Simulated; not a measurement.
The cost of calculations on YNi3

The system is a crystal of composition YNi3. A run at the r²SCAN level (4 atoms, 8×8×8 k mesh) took 28 s, on 2 threads of an Arm Neoverse V2. Every run below took under five minutes.

Cell: 4 atoms, space group Pm-3m, edges of 3.864 Å, angles of 90°, 14.42 Å³ per atom. Single points with forces, stress and populations, run with an electronic-structure code. Settings: an 8×8×8 k mesh; spin-polarised. Each one ran with 2 threads of an Arm Neoverse V2.

Method  Basis        Gap (eV)  Pressure (GPa)  Net moment (μB)  Wall time  Notes
PBE     PAW, 420 eV  none      0.0             0.38             8.4 s
r²SCAN  PAW, 500 eV  none      −3.7            0.43             28 s       also fields on a grid

No cost ratio is given, since the runs differ in settings.

Starting cell: 4 atoms, space group Pm-3m, edges of 3.858 Å, angles of 90°, 14.36 Å³ per atom. Relaxation of cell and atoms, run with an electronic-structure code. Further output: populations. Settings: plane waves to 500 eV with PAW; a 12×12×12 k mesh; spin-polarised. r²SCAN took 1.9 min on 1 thread of an AMD EPYC 9R45 (Zen 5). Result: relaxed volume 14.00 Å³/atom, no gap, net moment 0.47 μB.

The r²SCAN (single point) run was launched with:
    dft run input.yaml --threads 2 --pin off --max-ram 2662MiB --backend cpu --events-out ev --progress --plain --runs-dir out

Each time is the wall time of a single run on a host shared with other jobs, which makes it rough. The program was a development build of December 2026, and later builds may differ in speed. With spin, its times can include a search for a lower state. Some runs may not have reached the lowest state. The results hold for the settings shown, and need not be converged.
